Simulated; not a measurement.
The cost of calculations on CaTiO3

The system is a periodic cell of composition CaTiO3. A run at the HSE06 level (40 atoms, 1×1×1 k mesh) took 51 s, on 7 threads of an Arm Neoverse V2.

Cell: 40 atoms, edges of 7.609 Å, angles of 90°, 11.01 Å³ per atom. Single point with forces, populations and analysis of states, run with an electronic-structure code. Settings: plane waves to 420 eV with PAW; a 1×1×1 k mesh; no spin polarisation. HSE06 took 51 s on 7 threads of an Arm Neoverse V2. Result: gap 3.65 eV, largest force 0.138 eV/Å.

Starting cell: 40 atoms, edges of 7.689 Å, angles of 90°, 11.36 Å³ per atom. Relaxation of the atoms and part of the cell, run with an electronic-structure code. Further output: populations. Settings: plane waves to 420 eV with PAW; a 1×1×1 shifted k mesh; no spin polarisation; symmetry off. PBEsol took 52 s on 7 threads of an Arm Neoverse V2. Result: relaxed volume 11.01 Å³/atom, gap 3.03 eV.

The HSE06 run was launched with:
    dft run in.yaml --threads 7 --pin off --max-ram 13300MiB --runs-dir r --events-out ev --progress --plain

Times are wall-clock times, each measured once on a shared host, where other jobs can slow it. The times of the program are those of a development build of December 2026. Gaps are read on the k mesh, which can miss the band edges. The 1×1×1 mesh is coarse, and a denser one would cost more. Results belong to these settings; their convergence is not shown here.
